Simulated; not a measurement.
# What PBE0 and CCSD(T) cost for CCaGaO

CCaGaO (SMILES [O-][C-]1[Ca][Ga+]1) has 4 atoms, and is taken here with a charge of −1 and with spin multiplicity 3, which need not be its ground state. A run at the CCSD(T)/def2-SVPD level (108 basis functions) took 83 s, on 2 threads of an Arm Neoverse V1.

Neighbour distances: Ca–Ga 2.95 Å, Ga–C 2.35 Å, Ca–C 2.42 Å, C–O 1.19 Å. Single points, computed with an electronic-structure code. Settings: unrestricted. Each one ran with 2 threads of an Arm Neoverse V1.

| Method | Basis | Energy (hartree) | Correlation energy (hartree) | Wall time | Notes |
| --- | --- | --- | --- | --- | --- |
| PBE0 | def2-TZVPD (167 functions) | −2715.25569 | – | 24 s | also forces |
| MP2 | def2-TZVPPD (167 functions) | −2713.54829 | −0.77378 | 70 s | 16 frozen orbitals |
| CCSD(T) | def2-SVPD (108 functions) | −2712.99117 | −0.68073 | 83 s | 16 frozen orbitals |

No ratio to PBE0/def2-TZVPD is drawn for MP2/def2-TZVPPD or CCSD(T)/def2-SVPD, since the runs differ in settings. ⟨S²⟩ of the unrestricted determinant reaches 2.83, against 2.00 for a pure spin state.

The CCSD(T)/def2-SVPD run was launched with `dft run input.yaml --threads 2 --pin off --max-ram 4350MiB --events-out events.jsonl --progress --plain --runs-dir runs`.

Each time is the wall time of a single run on a host shared with other jobs, which makes it rough. The program was a development build of December 2026, and later builds may differ in speed. Unless noted, its times include a search for a lower state from other starts. The results hold for the settings shown, and need not be converged.
